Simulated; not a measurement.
What PBE and HSE06 cost for RhPt

The system is a crystal of composition RhPt. A run at the HSE06 level (2 atoms, 6×6×6 k mesh) finished in 20 s, on one NVIDIA H100 GPU and 2 threads of an AMD EPYC 7R13 (Zen 3). Every run below took under five minutes.

Cell: 2 atoms, space group R-3m, edges of 4.748 Å, angles of 33.6°, 14.56 Å³ per atom. Single points with forces and stress, computed with an electronic-structure code. Settings: no spin polarisation.

Method   Basis        k mesh    Gap (eV)  Pressure (GPa)  Wall time  Hardware                                             Notes
PBE      PAW, 420 eV  6×6×6     none      4.8             1.6 s      1 thread, Intel Xeon Platinum 8259CL (Cascade Lake)
r²SCAN   PAW, 500 eV  14×14×14  none      −0.8            41 s       1 thread, Arm Neoverse V1                            also bands on a path, fields on a grid and field gradients
HF       PAW, 420 eV  6×6×6     none      17.5            1.8 min    1 × NVIDIA H100 + 2 threads, AMD EPYC 7R13 (Zen 3)
HSE06    PAW, 420 eV  6×6×6     none      −5.2            20 s       1 × NVIDIA H100 + 2 threads, AMD EPYC 7R13 (Zen 3)
PBE0     PAW, 420 eV  6×6×6     none      −5.2            39 s       1 × NVIDIA H100 + 2 threads, AMD EPYC 7R13 (Zen 3)   also fields on a grid
PBEsol0  PAW, 420 eV  6×6×6     none      −12.6           30 s       1 × NVIDIA H100 + 2 threads, AMD EPYC 7R13 (Zen 3)

No ratio to PBE is drawn for the higher levels, since the runs differ in hardware and settings.

The starting cell is the same as above. Relaxations of cell and atoms, computed with an electronic-structure code. Settings: plane waves to 420 eV with PAW; a 6×6×6 k mesh; no spin polarisation.

Method  Relaxed volume (Å³/atom)  Gap (eV)  Wall time  Hardware                                            Notes
PBE     14.84                     none      3.2 s      1 thread, Intel Xeon 6975P-C (Granite Rapids)
B3LYP   15.06                     none      2.2 min    1 × NVIDIA H100 + 2 threads, AMD EPYC 7R13 (Zen 3)  also fields on a grid

No cost ratio is given, since the runs differ in hardware and settings. The cell relaxes to 15.06 Å³ per atom with B3LYP, against 14.84 with PBE.

The r²SCAN run was launched with:
    dft run input.yaml --threads 1 --pin off --max-ram 2048MiB --backend cpu --events-out ev --progress --plain --runs-dir out

Times are wall-clock times, each measured once on a host shared with other jobs, which makes it rough. Other jobs may have used the GPU too. The times of the program are those of a development build of December 2026. Results belong to these settings; their convergence is not shown here.
